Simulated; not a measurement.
# LiInH2OCl: results and run times by method

LiInH2OCl has 6 atoms, and is taken here with a charge of +1 and with spin multiplicity 3, which need not be its ground state. A run at the PBE0/def2-TZVPD level (177 basis functions) took 2.2 min, on 1 thread of an Arm Neoverse V1. Every run below took under five minutes.

Neighbour distances: In–Cl 2.64 Å, Li–Cl 2.17 Å, Li–O 1.84 Å, O–H 0.97 Å. Single point, run with an electronic-structure code. Settings: def2-TZVPD (177 functions); unrestricted; core potential. PBE0 took 2.2 min on 1 thread of an Arm Neoverse V1. Result: energy −733.87984 hartree.

Another geometry was used too. Neighbour distances: In–Cl 2.51 Å, Li–Cl 2.11 Å, Li–O 1.79 Å, O–H 0.97 Å. Single point, computed with an electronic-structure code. Settings: def2-SVP (77 functions); unrestricted; no search from other starts; core potential. r²SCAN-D4 took 12 s on 1 thread of an Arm Neoverse V1. Result: energy −733.87329 hartree.

The PBE0/def2-TZVPD run was launched with `dft run input.yaml --threads 1 --pin off --max-ram 2610MiB --events-out events.jsonl --progress --plain --runs-dir runs`.

Each time is the wall time of a single run on a shared host, where other jobs can slow it. The times of the program are those of a development build of December 2026. Unless noted, its times include a search for a lower state from other starts. Results belong to these settings; their convergence is not shown here.
